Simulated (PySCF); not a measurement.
# The cost of calculations on CH8BN3

CH8BN3 (SMILES CNB(N)N) has 13 atoms, and is taken here as neutral and with spin multiplicity 1. An NMR calculation at the PBE0/pcSseg-1 level (125 basis functions) took 10 s in PySCF, on 1 thread of an Arm Neoverse V1.

Neighbour distances: C–N 1.44 Å, B–N 1.42 Å, N–H 1.00 to 1.01 Å, C–H 1.09 to 1.10 Å. NMR calculations with field gradients, run with PySCF 2.14.0 (with in-house routines). Settings: density fitting. Each run used 1 thread of an Arm Neoverse V1.

| Method | Basis | Mean C shielding (ppm) | Mean H shielding (ppm) | HOMO–LUMO gap (eV) | Wall time |
| --- | --- | --- | --- | --- | --- |
| HSE06 | STO-3G (33 functions) | 202.3 | 31.84 | 9.96 | 6.2 s |
| PBE0 | pcSseg-1 (125 functions) | 155.6 | 30.04 | 7.40 | 10 s |

No ratio is drawn from the two times, since the runs differ in settings.

Times are wall-clock times, each measured once on a shared host, where other jobs can slow it. Results belong to these settings; their convergence is not shown here.
